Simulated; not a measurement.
The cost of calculations on Zr4H4O10

Zr4H4O10 has 18 atoms, and is taken here as neutral and with spin multiplicity 1. A run at the PBE0-D4/def2-TZVP level (494 basis functions) needed 35 s, on 4 threads of an Intel Xeon Platinum 8488C (Sapphire Rapids), building on an earlier run.

Neighbour distances: Zr–Zr 3.31 to 3.73 Å, Zr–O 1.92 to 2.23 Å, O–O 1.48 to 1.51 Å, Zr–H 1.86 to 1.88 Å. Single points, run with an electronic-structure code. Settings: def2-TZVP (494 functions); no search from other starts; core potential; started from an earlier run. Each one ran with 4 threads of an Intel Xeon Platinum 8488C (Sapphire Rapids).

Method     Energy (hartree)  HOMO–LUMO gap (eV)  Dipole (D)  Wall time  Notes
PBE-D4     −942.92152        3.05                1.69        14 s       also forces
r²SCAN-D4  −943.35795        3.44                –           22 s
PBE0-D4    −942.72934        5.19                –           35 s

No ratio to PBE-D4 is drawn for r²SCAN-D4 or PBE0-D4, since the runs differ in settings.

The PBE0-D4 run was launched with:
    dft run in.yaml --threads 4 --pin off --events-out ev --progress --plain --max-ram 6963MiB

Each time is the wall time of a single run on a host shared with other jobs, which makes it rough. The program was a development build of December 2026, and later builds may differ in speed. The results hold for the settings shown, and need not be converged.
